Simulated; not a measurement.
# How long does CCSD(T) take for AlGeSi2?

AlGeSi2 (SMILES [Al]1[Si]2=[Si]=[Ge]12) has 4 atoms, and is taken here as neutral and with spin multiplicity 2. A run at the CCSD(T)/def2-SVP level (86 basis functions) needed 9.6 s, on 1 thread of an AMD EPYC 9R45 (Zen 5). Every run below took under a minute.

Neighbour distances: Ge–Si 2.34 to 2.61 Å, Al–Ge 2.53 Å, Si–Si 2.26 Å, Al–Si 2.45 Å. Single points, computed with an electronic-structure code. Settings: unrestricted. Each one ran with 1 thread of an AMD EPYC 9R45 (Zen 5).
- PBE0 (def2-TZVPD, 183 functions; also forces): 12 s; energy −2897.78609 hartree, dipole 1.60 D
- MP2 (def2-TZVPP, 174 functions; 24 frozen orbitals): 19 s; energy −2895.61901 hartree, correlation energy −0.52116 hartree
- CCSD(T) (def2-SVP, 86 functions; 24 frozen orbitals): 9.6 s; energy −2895.03986 hartree, correlation energy −0.48985 hartree

No ratio to PBE0/def2-TZVPD is drawn for MP2/def2-TZVPP or CCSD(T)/def2-SVP, since the runs differ in settings.

Another geometry was used too. Neighbour distances: Ge–Si 2.39 to 2.62 Å, Al–Ge 2.53 Å, Si–Si 2.26 Å, Al–Si 2.43 Å. Single point, run with an electronic-structure code. Settings: def2-SVP (86 functions); unrestricted; no search from other starts. r²SCAN-D4 took 2.5 s on 1 thread of an AMD EPYC 9R45 (Zen 5). Result: energy −2897.77662 hartree.

The CCSD(T)/def2-SVP run was launched with `dft run input.yaml --threads 1 --pin off --max-ram 2610MiB --events-out events.jsonl --progress --plain --runs-dir runs`.

Each time is the wall time of a single run on a host shared with other jobs, which makes it rough. The times of the program are those of a development build of December 2026. Unless noted, its times include a search for a lower state from other starts. Results belong to these settings; their convergence is not shown here.
